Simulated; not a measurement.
# SiH2BrCl at 11 levels of theory: results, times and hardware

SiH2BrCl has 5 atoms, and is taken here as neutral and with spin multiplicity 1. A run at the CCSD(T)/def2-TZVPP level (160 basis functions) finished in 7.0 s, on 4 threads of an Arm Neoverse V2. Every run below took under ten seconds.

Neighbour distances: Si–Br 2.21 Å, Si–Cl 2.04 Å, Si–H 1.48 Å. The geometry need not be a minimum. Single points, computed with an electronic-structure code. Each run used 4 threads of an Arm Neoverse V2.

| Method | Basis | Energy (hartree) | Correlation energy (hartree) | HOMO–LUMO gap (eV) | Wall time | Notes |
| --- | --- | --- | --- | --- | --- | --- |
| LDA | def2-TZVPP (160 functions) | −3318.94455 | – | – | 0.55 s |  |
| PBE-D4 | def2-TZVPP (160 functions) | −3324.44269 | – | – | 0.85 s |  |
| B97M-V | def2-TZVPP (160 functions) | −3324.51182 | – | – | 4.1 s |  |
| r²SCAN-D4 | def2-TZVPP (160 functions) | −3325.09768 | – | – | 2.2 s |  |
| B3LYP-D4 | def2-TZVPP (160 functions) | −3325.23995 | – | – | 1.4 s |  |
| PBE0-D4 | def2-TZVPP (160 functions) | −3324.60025 | – | 8.37 | 1.4 s |  |
| ωB97M-V | def2-TZVPP (160 functions) | −3324.97810 | – | – | 4.5 s |  |
| PBE-QIDH | def2-TZVPP (160 functions) | −3324.12154 | – | – | 2.3 s | 19 frozen orbitals |
| MP2 | def2-QZVPP (289 functions) | −3323.14358 | −0.93387 | – | 6.0 s | 19 frozen orbitals |
| RPA@PBE | def2-TZVPP (160 functions) | −3323.04436 | −0.94961 | – | 1.8 s | 19 frozen orbitals |
| CCSD(T) | def2-TZVPP (160 functions) | −3322.78153 | −0.64322 | – | 7.0 s | 19 frozen orbitals |

At the same numerical settings on the same kind of machine, PBE-QIDH/def2-TZVPP took about 0.55 times as long as B97M-V/def2-TZVPP, RPA@PBE/def2-TZVPP about 0.44 times and CCSD(T)/def2-TZVPP about 1.7 times. A ratio under one can come from fewer iterations or a quieter host. No ratio to B97M-V/def2-TZVPP is drawn for MP2/def2-QZVPP, since the runs differ in settings.

The CCSD(T)/def2-TZVPP run was launched with `dft run in.yaml --threads 4 --pin off --events-out ev --progress --plain --max-ram 9574MiB`.

Each time is the wall time of a single run on a host shared with other jobs, which makes it rough. The program was a development build of December 2026, and later builds may differ in speed. Unless noted, its times include a search for a lower state from other starts. Results belong to these settings; their convergence is not shown here.
